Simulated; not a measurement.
What HF and r²SCAN cost for C2H6BeFSi

C2H6BeFSi (SMILES C[CH]([SiH2+])[Be][F]) has 11 atoms, and is taken here with a charge of +1 and with spin multiplicity 1. A run at the r²SCAN-D4/def2-SVP level (99 basis functions) finished in 0.86 s, on 2 threads of an Intel Xeon 6975P-C (Granite Rapids). Every run below took under ten seconds.

Neighbour distances include: Si–C 1.85 Å, Be–F 1.35 Å, C–C 1.56 Å, Be–C 1.77 Å. Single points, run with an electronic-structure code. Hardware for each run: 2 threads of an Intel Xeon 6975P-C (Granite Rapids).

Method     Basis                    Energy (hartree)  Wall time  Notes
r²SCAN-D4  def2-SVP (99 functions)  −483.29472        0.86 s     no search from other starts
HF         STO-3G (35 functions)    −476.26819        0.16 s

No cost ratio is given, since the runs differ in settings.

The r²SCAN-D4/def2-SVP run was launched with:
    dft run input.yaml --threads 2 --pin off --max-ram 4350MiB --events-out events.jsonl --progress --plain --runs-dir runs

Times are wall-clock times, each measured once on a shared host, where other jobs can slow it. The program was a development build of December 2026, and later builds may differ in speed. Unless noted, its times include a search for a lower state from other starts. Results belong to these settings; their convergence is not shown here.
